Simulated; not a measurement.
# Ta8SO19 at 3 levels of theory: results, times and hardware

The system is a supercell of composition Ta8SO19 with a charge of +1 per cell. A run at the HSE06 level (28 atoms, 1×1×1 shifted k mesh) finished in 96 s, on 8 threads of an Intel Xeon Platinum 8259CL (Cascade Lake), building on an earlier run. Every run below took under five minutes.

Cell: 28 atoms, edges of 12.505, 6.727 and 13.272 Å, angles of 68.6°, 30.1° and 81.3°, 17.42 Å³ per atom. Single points with forces, run with an electronic-structure code. Settings: a 1×1×1 shifted k mesh; spin-polarised; total moment held.

| Method | Basis | Gap (eV) | Largest force (eV/Å) | Net moment (μB) | Wall time | Hardware | Notes |
| --- | --- | --- | --- | --- | --- | --- | --- |
| PBEsol | PAW (an earlier set), 550 eV | 1.21 | 0.037 | 1.00 | 5.1 s | 1 × NVIDIA H100 + 2 threads, AMD EPYC 7R13 (Zen 3) |  |
| r²SCAN | PAW (an earlier set), 500 eV | 1.86 | 0.247 | 1.00 | 5.5 s | 1 × NVIDIA H100 + 2 threads, AMD EPYC 7R13 (Zen 3) |  |
| HSE06 | PAW (an earlier set), 420 eV | 2.85 | 0.458 | 1.00 | 96 s | 8 threads, Intel Xeon Platinum 8259CL (Cascade Lake) | started from an earlier run; also populations, field gradients and analysis of states |
| HSE06 | PAW (an earlier set), 420 eV | 2.85 | 0.458 | 1.00 | 41 s | 1 × NVIDIA H100 + 2 threads, AMD EPYC 7R13 (Zen 3) | started from an earlier run; also populations, field gradients and analysis of states |

No ratio to PBEsol is drawn for r²SCAN, HSE06 (CPU) or HSE06 (GPU), since the runs differ in hardware or settings.

The HSE06 (CPU) run was launched with `dft run input.yaml --threads 8 --pin off --max-ram 19783MiB --backend cpu --events-out ev --progress --plain --runs-dir out`.

Times are wall-clock times, each measured once on a host shared with other jobs, which makes it rough. Other jobs may have used the GPU too. The program was a development build of December 2026, and later builds may differ in speed. With spin, its times can include a search for a lower state. Gaps lie between the cell's highest filled and lowest empty level on the k mesh. The 1×1×1 mesh is coarse, and a denser one would cost more. The results hold for the settings shown, and need not be converged.
